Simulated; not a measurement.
# How long does CCSD(T) take for SnGeH5F?

SnGeH5F (SMILES [F][SnH2][GeH3]) has 8 atoms, and is taken here as neutral and with spin multiplicity 1. A run at the CCSD(T)/def2-TZVPP level (199 basis functions) needed 27 s, on 4 threads of an Intel Xeon 6975P-C (Granite Rapids). Every run below took under a minute.

Neighbour distances: Sn–Ge 2.60 Å, Sn–F 1.93 Å, Sn–H 1.71 Å, Ge–H 1.53 to 1.54 Å. Single points, run with an electronic-structure code. Settings: core potential. Hardware for each run: 4 threads of an Intel Xeon 6975P-C (Granite Rapids).

| Method | Basis | Energy (hartree) | Correlation energy (hartree) | HOMO–LUMO gap (eV) | Dipole (D) | Wall time | Notes |
| --- | --- | --- | --- | --- | --- | --- | --- |
| LDA | def2-TZVPP (199 functions) | −2390.03664 | – | 5.20 | – | 0.55 s |  |
| revPBE-D4 | def2-TZVPP (199 functions) | −2394.08068 | – | 5.37 | – | 0.85 s |  |
| B97M-V | def2-TZVPP (199 functions) | −2393.80091 | – | 5.78 | – | 2.8 s |  |
| r²SCAN-D4 | def2-TZVPP (199 functions) | −2394.24850 | – | 5.90 | 2.75 | 1.6 s | also forces |
| HSE06-D4 | def2-TZVPP (199 functions) | −2393.85935 | – | 6.47 | – | 1.4 s |  |
| PBE0-D4 | def2-TZVPP (199 functions) | −2393.86567 | – | 7.22 | – | 1.2 s |  |
| r²SCANh-D4 | def2-TZVPP (199 functions) | −2394.22345 | – | 6.58 | – | 1.8 s |  |
| PBE-QIDH | def2-TZVPP (199 functions) | −2393.32659 | – | – | – | 2.5 s | 14 frozen orbitals |
| MP2 | def2-QZVPP (378 functions) | −2392.53402 | −1.34997 | – | – | 8.0 s | 14 frozen orbitals |
| RPA@PBE | def2-TZVPP (199 functions) | −2392.37320 | −1.30659 | – | – | 2.0 s | 14 frozen orbitals |
| CCSD(T) | def2-TZVPP (199 functions) | −2392.02499 | −0.89093 | – | – | 27 s | 14 frozen orbitals |

At the same numerical settings on the same kind of machine, PBE-QIDH/def2-TZVPP took about as long as B97M-V/def2-TZVPP, RPA@PBE/def2-TZVPP about 0.73 times as long and CCSD(T)/def2-TZVPP about 9.6 times as long. A ratio under one can come from fewer iterations or a quieter host. No ratio to B97M-V/def2-TZVPP is drawn for MP2/def2-QZVPP, since the runs differ in settings.

The CCSD(T)/def2-TZVPP run was launched with `dft run in.yaml --threads 4 --pin off --events-out ev --progress --plain --max-ram 10444MiB`.

Each time is the wall time of a single run on a shared host, where other jobs can slow it. The times of the program are those of a development build of December 2026. Unless noted, its times include a search for a lower state from other starts. Results belong to these settings; their convergence is not shown here.
